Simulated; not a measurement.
# Timings for Mg32O32: PBE, HSE06 and more

The system is a supercell of composition Mg32O32. A run at the HSE06 level (64 atoms, 2×2×2 k mesh) finished in 2.1 min, on 16 threads of an Arm Neoverse V2.

Cell: 64 atoms, edges of 8.424 Å, angles of 90°, 9.34 Å³ per atom. Single points, run with an electronic-structure code. Settings: plane waves to 420 eV with PAW; a 2×2×2 k mesh; no spin polarisation. Hardware for each run: 16 threads of an Arm Neoverse V2.

| Method | Gap (eV) | Wall time |
| --- | --- | --- |
| PBE | 4.74 | 3.4 s |
| HSE06 | 6.48 | 2.1 min |

With matching settings and hardware, HSE06 took about 37 times as long as PBE. The gap is 1.74 eV wider with HSE06 than with PBE.

Another structure of this composition: 64 atoms, edges of 8.429 Å, angles of 90°, 9.36 Å³ per atom. Single point with forces, populations, fields on a grid and analysis of states, computed with an electronic-structure code. Settings: plane waves to 500 eV with PAW; a 1×1×1 shifted k mesh; no spin polarisation; symmetry off. r²SCAN took 14 s on one NVIDIA H100 GPU and 2 threads of an AMD EPYC 7R13 (Zen 3). Result: gap 3.71 eV, largest force 0.034 eV/Å.

The HSE06 run was launched with `dft run input.yaml --threads 16 --pin off --max-ram 40960MiB --backend cpu --events-out ev --progress --plain --runs-dir out`.

Each time is the wall time of a single run on a host shared with other jobs, which makes it rough. Other jobs may have used the GPU too. The program was a development build of December 2026, and later builds may differ in speed. Gaps lie between the cell's highest filled and lowest empty level on the k mesh. The 1×1×1 mesh is coarse, and a denser one would cost more. The results hold for the settings shown, and need not be converged.
